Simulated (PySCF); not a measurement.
# C2H5NO2Si at 5 levels of theory: results, times and hardware

C2H5NO2Si (SMILES O=CC=N[SiH2]O) has 11 atoms, and is taken here as neutral and with spin multiplicity 1. An NMR calculation at the B3LYP/pcSseg-2 level (293 basis functions) took 57 s in PySCF, on 1 thread of an Arm Neoverse V1.

Neighbour distances include: Si–O 1.66 Å, Si–N 1.78 Å, C–O 1.20 Å, C–N 1.26 Å. NMR calculations, computed with PySCF 2.14.0 (with in-house routines). Settings: pcSseg-2 (293 functions); density fitting. Each one ran with 1 thread of an Arm Neoverse V1.
- KT3: 61 s; mean C shielding 14.7 ppm, mean H shielding 25.32 ppm, HOMO–LUMO gap 2.27 eV
- PBE: 58 s; mean C shielding 0.3 ppm, mean H shielding 24.88 ppm, HOMO–LUMO gap 2.04 eV
- B3LYP: 57 s; mean C shielding −0.7 ppm, mean H shielding 25.27 ppm, HOMO–LUMO gap 4.04 eV
- B97-2: 43 s; mean C shielding 6.7 ppm, mean H shielding 25.27 ppm, HOMO–LUMO gap 4.15 eV
- PBE0: 45 s; mean C shielding 3.6 ppm, mean H shielding 25.08 ppm, HOMO–LUMO gap 4.47 eV

On like hardware and at like settings, PBE0 took about 0.77 times as long as PBE. A ratio under one can come from fewer iterations or a quieter host.

Each time is the wall time of a single run on a shared host, where other jobs can slow it. Results belong to these settings; their convergence is not shown here.
